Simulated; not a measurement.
Timings for Sn25O48: PBEsol and HSE06

The system is a supercell of composition Sn25O48 with a charge of −1 per cell. A run at the HSE06 level (73 atoms, 1×1×1 shifted k mesh) finished in 36 s, on one NVIDIA GB200 GPU and 8 threads of an Arm Neoverse V2. Every run below took under a minute.

Cell: 73 atoms, edges of 9.538, 9.538 and 9.636 Å, angles of 90°, 12.01 Å³ per atom. Single point with forces, populations and analysis of states, run with an electronic-structure code. Settings: plane waves to 420 eV with PAW; a 1×1×1 shifted k mesh; spin-polarised; symmetry off. HSE06 took 36 s on one NVIDIA GB200 GPU and 8 threads of an Arm Neoverse V2. Result: gap 0.48 eV, largest force 0.346 eV/Å, net moment 1.00 μB.

At one k point in this cell, the results of HSE06 may be off.

Starting cell: 73 atoms, edges of 9.538, 9.538 and 9.636 Å, angles of 90°, 12.01 Å³ per atom. Its atoms' positions may differ from those above. Relaxation of the atoms, computed with an electronic-structure code. Further output: populations. Settings: plane waves to 420 eV with PAW; a 1×1×1 shifted k mesh; spin-polarised; symmetry off. PBEsol took 16 s on one NVIDIA GB200 GPU and 8 threads of an Arm Neoverse V2. Result: gap 0.07 eV, net moment 0.94 μB.

The HSE06 run was launched with:
    dft run in.yaml --threads 8 --pin off --max-ram 118750MiB --runs-dir r --events-out ev --progress --plain --backend cuda --devices 0, --max-vram 170GiB

Times are wall-clock times, each measured once on a shared host, where other jobs can slow it. Other jobs may have used the GPU too. The program was a development build of December 2026, and later builds may differ in speed. With spin, its times can include a search for a lower state. Gaps lie between the cell's highest filled and lowest empty level on the k mesh. Results belong to these settings; their convergence is not shown here.
